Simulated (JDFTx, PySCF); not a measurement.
# CH3FGe: results and run times by method

The system is CH3FGe in a periodic box. A run at the G₀W₀@PBE0 level (6 atoms, 1×1×1 k mesh) needed 22 s in PySCF, on 2 threads of an Arm Neoverse V1, building on an earlier run.

Cell: 6 atoms, edges of 12.000, 13.000 and 11.000 Å, angles of 90°. Single points, run with PySCF 2.14.0. Settings: Gaussian basis 6-31g* (all-electron); a 1×1×1 k mesh; no spin polarisation; integrals read from an earlier run. Each one ran with 2 threads of an Arm Neoverse V1.
- RPA@PBE (11 frozen bands; time includes a second solve with a finite-size correction): 26 s; correlation energy −3.633 eV/atom
- G₀W₀@PBE0 (11 frozen bands): 22 s; gap 8.61 eV

No ratio is drawn from the two times, because of a start from an earlier run. The 8.61 eV of G₀W₀@PBE0 is a quasiparticle gap; its starting point has 4.48 eV.

The cell is the same as above. Single point with forces, computed with JDFTx 1.7.0 (patched build). Settings: plane waves to 1143 eV with PseudoDojo-SR-PBE-0.5-standard with smoothed tails; a 1×1×1 k mesh; no spin polarisation. PBE result: gap 2.58 eV, largest force 0.665 eV/Å.

The forces show that the atoms are well away from equilibrium.

The G₀W₀@PBE0 run was launched with `OMP_NUM_THREADS=2 python -u run.py > log`.

Each time is the wall time of a single run on a host shared with other jobs, which makes it rough. Gaps lie between the cell's highest filled and lowest empty level on the k mesh. The results hold for the settings shown, and need not be converged.
